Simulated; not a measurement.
# Timings for VOF3: PBE and r²SCAN

The system is a periodic cell of composition VOF3. A run at the r²SCAN level (20 atoms, 4×4×3 k mesh) needed 73 s, on 1 thread of an Intel Xeon 6975P-C (Granite Rapids).

Cell: 20 atoms, space group P-1, edges of 5.292, 5.500 and 9.330 Å, angles of 88.8°, 89.9° and 88.9°, 13.57 Å³ per atom. Single points with forces, stress, populations and field gradients, run with an electronic-structure code. Settings: a 4×4×3 k mesh; no spin polarisation. Each run used 1 thread of an Intel Xeon 6975P-C (Granite Rapids).
- PBE (plane waves to 420 eV with PAW): 36 s; gap 1.69 eV, pressure −3.5 GPa, largest force 0.772 eV/Å
- r²SCAN (plane waves to 500 eV with PAW): 73 s; gap 1.88 eV, pressure −8.2 GPa, largest force 1.185 eV/Å

No ratio is drawn from the two times, since the runs differ in settings. The forces show that the atoms are well away from equilibrium.

The r²SCAN run was launched with `dft run input.yaml --threads 1 --pin off --max-ram 2560MiB --backend cpu --events-out ev --progress --plain --runs-dir out`.

Each time is the wall time of a single run on a shared host, where other jobs can slow it. The times of the program are those of a development build of December 2026. Gaps are read on the k mesh, which can miss the band edges. The results hold for the settings shown, and need not be converged.
